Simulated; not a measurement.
# Timings for C4H11AlOSi: r²SCAN, CCSD(T) and more

C4H11AlOSi (SMILES CC1=C[SiH2][O+]([AlH3-])C1) has 18 atoms, and is taken here as neutral and with spin multiplicity 1. A run at the CCSD(T)/def2-SVP level (161 basis functions) needed 44 s, on 4 threads of an Arm Neoverse V2.

Neighbour distances include: Si–O 1.76 Å, Al–O 1.98 Å, Si–C 1.86 Å, C–O 1.44 Å. Single points, computed with an electronic-structure code. Hardware for each run: 4 threads of an Arm Neoverse V2.

| Method | Basis | Energy (hartree) | Correlation energy (hartree) | Wall time | Notes |
| --- | --- | --- | --- | --- | --- |
| MP2 | def2-TZVPP (393 functions) | −764.83688 | −1.11365 | 16 s | 15 frozen orbitals |
| CCSD(T) | def2-SVP (161 functions) | −764.28868 | −1.01420 | 44 s | 15 frozen orbitals |

No ratio is drawn from the two times, since the runs differ in settings.

Another geometry was used too. Neighbour distances include: Si–O 1.69 Å, Al–O 1.88 Å, Si–C 1.87 Å, C–O 1.42 Å. Single point, run with an electronic-structure code. Settings: def2-SVP (161 functions); no search from other starts. r²SCAN-D4 took 2.8 s on 4 threads of an Arm Neoverse V2. Result: energy −765.66851 hartree.

The CCSD(T)/def2-SVP run was launched with `dft run input.yaml --threads 4 --pin off --max-ram 7830MiB --events-out events.jsonl --progress --plain --runs-dir runs`.

Times are wall-clock times, each measured once on a shared host, where other jobs can slow it. The times of the program are those of a development build of December 2026. Unless noted, its times include a search for a lower state from other starts. The results hold for the settings shown, and need not be converged.
